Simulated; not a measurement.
# C3H2: results and run times by method

C3H2 has 5 atoms, and is taken here with a charge of −1 and with spin multiplicity 2. A run at the CCSD(T)/def2-TZVPD level (129 basis functions) needed 3.2 s, on 4 threads of an AMD EPYC 9B45 (Zen 5), building on an earlier run.

Neighbour distances: C–C 1.32 to 1.42 Å, C–H 1.08 Å. Single points, computed with an electronic-structure code. Settings: def2-TZVPD (129 functions); unrestricted. Each one ran with 4 threads of an AMD EPYC 9B45 (Zen 5).

| Method | Energy (hartree) | Correlation energy (hartree) | Wall time | Notes |
| --- | --- | --- | --- | --- |
| PBE-D4 | −115.20961 | – | 1.9 s | no search from other starts; started from an earlier run |
| r²SCAN-D4 | −115.28568 | – | 3.4 s | no search from other starts; started from an earlier run |
| PBE0-D4 | −115.21421 | – | 3.6 s |  |
| CCSD(T) | −115.08447 | −0.49652 | 3.2 s | 3 frozen orbitals; no search from other starts; started from an earlier run |

No ratio to PBE-D4 is drawn for r²SCAN-D4, PBE0-D4 or CCSD(T), because of different settings or a start from an earlier run. The highest filled level lies above zero in at least one run, where the extra charge is then held only by the finite basis.

The CCSD(T) run was launched with `dft run in.yaml --threads 4 --pin off --events-out ev --progress --plain --max-ram 3916MiB`.

Times are wall-clock times, each measured once on a host shared with other jobs, which makes it rough. The program was a development build of December 2026, and later builds may differ in speed. Unless noted, its times include a search for a lower state from other starts. Results belong to these settings; their convergence is not shown here.
